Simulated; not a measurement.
# C6H5F3O: results and run times by method

C6H5F3O (SMILES C=C(C=CC=O)C(F)(F)F) has 15 atoms, and is taken here as neutral and with spin multiplicity 1. A run at the CCSD(T)/def2-SVP level (165 basis functions) took 2.3 min, on 2 threads of an Intel Xeon Platinum 8488C (Sapphire Rapids). Every run below took under five minutes.

Neighbour distances: C–F 1.34 Å, C–O 1.21 Å, C–C 1.35 to 1.52 Å, C–H 1.09 to 1.12 Å. Single points, run with an electronic-structure code. Hardware for each run: 2 threads of an Intel Xeon Platinum 8488C (Sapphire Rapids).

| Method | Basis | Energy (hartree) | Correlation energy (hartree) | Wall time | Notes |
| --- | --- | --- | --- | --- | --- |
| MP2 | def2-TZVPP (380 functions) | −605.42688 | −1.91039 | 30 s | 10 frozen orbitals |
| CCSD(T) | def2-SVP (165 functions) | −604.40037 | −1.60522 | 2.3 min | 10 frozen orbitals |

No ratio is drawn from the two times, since the runs differ in settings.

Another geometry was used too. Neighbour distances: C–F 1.34 Å, C–O 1.20 Å, C–C 1.33 to 1.51 Å, C–H 1.08 to 1.11 Å. Single point, computed with an electronic-structure code. Settings: def2-SVP (165 functions); no search from other starts. r²SCAN-D4 took 3.6 s on 2 threads of an Intel Xeon Platinum 8488C (Sapphire Rapids). Result: energy −605.61170 hartree, HOMO–LUMO gap 2.81 eV.

The CCSD(T)/def2-SVP run was launched with `dft run input.yaml --threads 2 --pin off --max-ram 5220MiB --events-out events.jsonl --progress --plain --runs-dir runs`.

Times are wall-clock times, each measured once on a shared host, where other jobs can slow it. The program was a development build of December 2026, and later builds may differ in speed. Unless noted, its times include a search for a lower state from other starts. The results hold for the settings shown, and need not be converged.
